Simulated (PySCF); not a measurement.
# The cost of calculations on C8H7BrSi

C8H7BrSi (SMILES Brc1cccc2c1C=C[SiH2]2) has 17 atoms, and is taken here as neutral and with spin multiplicity 1. An NMR calculation at the PBE0/pcSseg-1 level (236 basis functions) needed 2.1 min in PySCF, on 1 thread of an Intel Xeon at 2.5 GHz. Every run below took under five minutes.

Neighbour distances include: C–Br 1.89 Å, Si–C 1.87 to 1.88 Å, C–C 1.35 to 1.47 Å, Si–H 1.49 to 1.50 Å. NMR calculations, computed with PySCF 2.14.0 (with in-house routines). Settings: pcSseg-1 (236 functions); density fitting. Each run used 1 thread of an Intel Xeon at 2.5 GHz.

| Method | Mean C shielding (ppm) | Mean H shielding (ppm) | HOMO–LUMO gap (eV) | Wall time | Notes |
| --- | --- | --- | --- | --- | --- |
| PBE | 39.2 | 24.58 | 3.31 | 3.3 min |  |
| PBE0 | 41.2 | 24.37 | 5.11 | 2.1 min | continuum solvent, dimethylsulfoxide |

No ratio is drawn from the two times, since the runs differ in settings.

Each time is the wall time of a single run on a host shared with other jobs, which makes it rough. Results belong to these settings; their convergence is not shown here.
